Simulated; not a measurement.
# What PBE and HSE06 cost for Sr4Se3S

The system is a crystal of composition Sr4Se3S. A run at the HSE06 level (8 atoms, 4×4×4 k mesh) took 6.1 min, on 4 threads of an Arm Neoverse V1.

Cell: 8 atoms, space group R-3m, edges of 14.580 Å, angles of 17.3°, 30.02 Å³ per atom. Single points with forces, stress and bands on a path, run with an electronic-structure code. Settings: no spin polarisation. Hardware for each run: 4 threads of an Arm Neoverse V1.

| Method | Basis | k mesh | Gap (eV) | Pressure (GPa) | Largest force (eV/Å) | Wall time | Notes |
| --- | --- | --- | --- | --- | --- | --- | --- |
| PBE | PAW, 420 eV | 6×6×6 | 2.25 | 0.4 | 0.021 | 18 s | also fields on a grid |
| r²SCAN | PAW, 500 eV | 6×6×6 | 2.68 | 0.0 | 0.000 | 24 s |  |
| HSE06 | PAW, 420 eV | 4×4×4 | 3.12 | −0.1 | 0.009 | 6.1 min |  |
| PBE0 | PAW, 420 eV | 4×4×4 | 3.81 | −0.1 | 0.010 | 5.9 min |  |

No ratio to PBE is drawn for r²SCAN, HSE06 or PBE0, since the runs differ in settings.

Starting cell: 8 atoms, space group R-3m, edges of 14.630 Å, angles of 17.3°, 30.30 Å³ per atom. Relaxation of cell and atoms, run with an electronic-structure code. Further output: fields on a grid. Settings: plane waves to 500 eV with PAW; a 6×6×6 k mesh; no spin polarisation. r²SCAN took 93 s on 4 threads of an Arm Neoverse V1. Result: relaxed volume 30.02 Å³/atom, gap 2.68 eV.

The HSE06 run was launched with `dft run input.yaml --threads 4 --pin off --max-ram 5529MiB --backend cpu --events-out ev --progress --plain --runs-dir out`.

Each time is the wall time of a single run on a shared host, where other jobs can slow it. The times of the program are those of a development build of December 2026. Gaps are read on the k mesh, which can miss the band edges. The results hold for the settings shown, and need not be converged.
